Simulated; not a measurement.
# C2H9BSSi at 2 levels of theory: results, times and hardware

C2H9BSSi has 14 atoms, and is taken here as neutral and with spin multiplicity 3, which need not be its ground state. A run at the PBE0-DH/6-31++G** level (152 basis functions) finished in 4.0 s, on 4 threads of an Arm Neoverse V2. Every run below took under ten seconds.

Neighbour distances include: Si–S 2.26 Å, B–S 2.12 Å, Si–C 1.87 Å, B–Si 1.96 Å. Single points, computed with an electronic-structure code. Settings: unrestricted. Hardware for each run: 4 threads of an Arm Neoverse V2.

| Method | Basis | Energy (hartree) | Dipole (D) | Wall time | Notes |
| --- | --- | --- | --- | --- | --- |
| ωB97 | def2-SVP (123 functions) | −793.67650 | 2.48 | 9.0 s | also forces |
| PBE0-DH | 6-31++G** (152 functions) | −793.54740 | – | 4.0 s | 13 frozen orbitals; no search from other starts |

No ratio is drawn from the two times, since the runs differ in settings.

The PBE0-DH/6-31++G** run was launched with `dft run in.yaml --threads 4 --pin off --events-out ev --progress --plain --max-ram 10444MiB`.

Each time is the wall time of a single run on a shared host, where other jobs can slow it. The program was a development build of December 2026, and later builds may differ in speed. Unless noted, its times include a search for a lower state from other starts. Results belong to these settings; their convergence is not shown here.
